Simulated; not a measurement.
# How long does PBE0 take for AlPH3F3?

AlPH3F3 has 8 atoms, and is taken here as neutral and with spin multiplicity 1. A geometry optimisation at the PBE0/def2-SVP level (93 basis functions) needed 24 s, on 2 threads of an Arm Neoverse V2. Every run below took under a minute.

Neighbour distances at the start: Al–F 1.65 to 1.67 Å, P–H 1.43 Å. No bond of normal length joins AlF3 and PH3, which come within 2.13 Å. Geometry optimisation, run with an electronic-structure code. Settings: def2-SVP (93 functions). PBE0 took 24 s on 2 threads of an Arm Neoverse V2. Result: energy −884.36872 hartree, dipole 2.44 D.

Neighbour distances at the start: Al–F 1.66 to 1.68 Å, P–H 1.43 to 1.44 Å. No bond of normal length joins AlF3 and PH3, which come within 2.13 Å. Geometry optimisation, run with an electronic-structure code. Settings: def2-SVP (93 functions). PBE took 19 s on 2 threads of an AMD EPYC 7R43 (Zen 3). Result: energy −884.31332 hartree, dipole 2.50 D.

The PBE0 run was launched with `dft run input.yaml --threads 2 --pin off --max-ram 3072MiB --backend cpu --events-out ev --progress --plain --runs-dir out`.

Times are wall-clock times, each measured once on a shared host, where other jobs can slow it. The program was a development build of December 2026, and later builds may differ in speed. Unless noted, its times include a search for a lower state from other starts. The results hold for the settings shown, and need not be converged.
